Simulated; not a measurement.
How long does CCSD(T) take for C2H6Al2O?

C2H6Al2O has 11 atoms, and is taken here as neutral and with spin multiplicity 1. A run at the CCSD(T)/def2-TZVPP level (261 basis functions) finished in 1.9 min, on 4 threads of an Arm Neoverse V2. Every run below took under five minutes.

Neighbour distances include: Al–Al 2.84 Å, Al–O 2.01 Å, Al–C 1.93 to 2.13 Å, C–O 1.21 Å. Single points, run with an electronic-structure code. Hardware for each run: 4 threads of an Arm Neoverse V2.

Method     Basis                       Energy (hartree)  Correlation energy (hartree)  HOMO–LUMO gap (eV)  Dipole (D)  Wall time  Notes
BLYP-D4    def2-TZVPP (261 functions)  −639.91992        –                             1.86                –           1.9 s
revPBE-D4  def2-TZVPP (261 functions)  −639.81653        –                             1.86                –           2.0 s
B97M-V     def2-TZVPP (261 functions)  −639.81835        –                             2.33                –           9.0 s
r²SCAN-D4  def2-TZVPP (261 functions)  −639.80777        –                             2.15                1.25        4.8 s      also forces
BHLYP-D4   def2-TZVPP (261 functions)  −639.86115        –                             6.07                –           3.3 s
HSE06-D4   def2-TZVPP (261 functions)  −639.51658        –                             3.13                –           3.1 s
PBE0-D4    def2-TZVPP (261 functions)  −639.53719        –                             3.91                –           3.0 s
PBE-QIDH   def2-TZVPP (261 functions)  −639.32592        –                             –                   –           7.0 s      13 frozen orbitals
MP2        def2-QZVPP (491 functions)  −638.75818        −0.78092                      –                   –           26 s       13 frozen orbitals
RPA@PBE    def2-TZVPP (261 functions)  −639.13785        −1.24934                      –                   –           6.5 s      13 frozen orbitals
CCSD(T)    def2-TZVPP (261 functions)  −638.76457        −0.80886                      –                   –           1.9 min    13 frozen orbitals

With matching settings and hardware, PBE-QIDH/def2-TZVPP took about 3.6 times as long as BLYP-D4/def2-TZVPP, RPA@PBE/def2-TZVPP about 3.3 times and CCSD(T)/def2-TZVPP about 59 times. No ratio to BLYP-D4/def2-TZVPP is drawn for r²SCAN-D4/def2-TZVPP or MP2/def2-QZVPP, since the runs differ in settings.

The CCSD(T)/def2-TZVPP run was launched with:
    dft run in.yaml --threads 4 --pin off --events-out ev --progress --plain --max-ram 10444MiB

Each time is the wall time of a single run on a shared host, where other jobs can slow it. The times of the program are those of a development build of December 2026. Unless noted, its times include a search for a lower state from other starts. Results belong to these settings; their convergence is not shown here.
